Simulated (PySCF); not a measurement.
# LiP2H2 at 2 levels of theory: results, times and hardware

LiP2H2 has 5 atoms, and is taken here with a charge of +1 and with spin multiplicity 1. An NMR calculation at the PBE0/pcSseg-1 level (70 basis functions) finished in 1.6 s in PySCF, on 1 thread of an Arm Neoverse V1. Every run below took under ten seconds.

Neighbour distances: P–P 2.03 Å, Li–P 2.47 Å, P–H 1.42 to 1.43 Å. NMR calculation, run with PySCF 2.14.0 (with in-house routines). Settings: pcSseg-1 (70 functions); density fitting. PBE0 took 1.6 s on 1 thread of an Arm Neoverse V1. Result: mean H shielding 20.18 ppm, HOMO–LUMO gap 4.85 eV.

The geometry is the same as above. Single point, run with PySCF 2.14.0 (with in-house routines). Settings: def2-TZVP (100 functions); density fitting. ωB97X-D3(BJ) took 1.4 s on 1 thread of an Arm Neoverse V1. Result: energy −691.25654 hartree, HOMO–LUMO gap 9.01 eV.

Times are wall-clock times, each measured once on a host shared with other jobs, which makes it rough. Results belong to these settings; their convergence is not shown here.
